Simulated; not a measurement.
# The cost of calculations on C2H3AlS

C2H3AlS has 7 atoms, and is taken here as neutral and with spin multiplicity 1. A run at the CCSD(T)/def2-TZVPP level (188 basis functions) finished in 34 s, on 2 threads of an Arm Neoverse V2.

Neighbour distances: C–S 1.52 to 1.57 Å, Al–C 1.88 Å, Al–H 1.58 Å, C–H 1.09 Å. Single points, run with an electronic-structure code. Settings: def2-TZVPP (188 functions). Each one ran with 2 threads of an Arm Neoverse V2.

| Method | Energy (hartree) | Correlation energy (hartree) | HOMO–LUMO gap (eV) | Wall time | Notes |
| --- | --- | --- | --- | --- | --- |
| PBE-D4 | −718.07072 | – | – | 1.8 s |  |
| r²SCAN-D4 | −718.37118 | – | – | 3.7 s |  |
| B3LYP-D4 | −718.51502 | – | – | 2.3 s |  |
| PBE0-D4 | −718.11113 | – | 3.64 | 2.8 s |  |
| ωB97M-V | −718.37435 | – | – | 8.5 s |  |
| CCSD(T) | −717.38168 | −0.66462 | – | 34 s | 12 frozen orbitals |

At the same numerical settings on the same kind of machine, r²SCAN-D4 took about 2.1 times as long as PBE-D4, ωB97M-V about 4.9 times and CCSD(T) about 19 times. The T1 diagnostic reaches 0.047, so coupled cluster is less dependable here than usual.

The CCSD(T) run was launched with `dft run in.yaml --threads 2 --pin off --events-out ev --progress --plain --max-ram 4352MiB`.

Times are wall-clock times, each measured once on a host shared with other jobs, which makes it rough. The program was a development build of December 2026, and later builds may differ in speed. Unless noted, its times include a search for a lower state from other starts. Results belong to these settings; their convergence is not shown here.
